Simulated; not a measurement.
# What PBEsol and r²SCAN cost for K8YTa7O24

The system is a supercell of composition K8YTa7O24. A run at the r²SCAN level (40 atoms, 1×1×1 shifted k mesh) needed 47 s, on 7 threads of an Arm Neoverse V2. Every run below took under five minutes.

Starting cell: 40 atoms, edges of 7.971 Å, angles of 90°, 12.66 Å³ per atom. Relaxation of the atoms, computed with an electronic-structure code. Further output: populations. Settings: plane waves to 420 eV with PAW; a 1×1×1 shifted k mesh; no spin polarisation; symmetry off. PBEsol took 2.7 min on 7 threads of an Arm Neoverse V2. Result: gap 2.71 eV.

Cell: 40 atoms, edges of 7.971 Å, angles of 90°, 12.66 Å³ per atom. Its atoms' positions may differ from those above. Single point with forces, populations and analysis of states, computed with an electronic-structure code. Settings: plane waves to 500 eV with PAW; a 1×1×1 shifted k mesh; spin-polarised; symmetry off. r²SCAN took 47 s on 7 threads of an Arm Neoverse V2. Result: gap 0.08 eV, largest force 0.218 eV/Å, net moment 2.00 μB.

The r²SCAN run was launched with `dft run in.yaml --threads 7 --pin off --max-ram 13300MiB --runs-dir r --events-out ev --progress --plain`.

Each time is the wall time of a single run on a shared host, where other jobs can slow it. The times of the program are those of a development build of December 2026. With spin, its times can include a search for a lower state. Gaps lie between the cell's highest filled and lowest empty level on the k mesh. The 1×1×1 mesh is coarse, and a denser one would cost more. The results hold for the settings shown, and need not be converged.
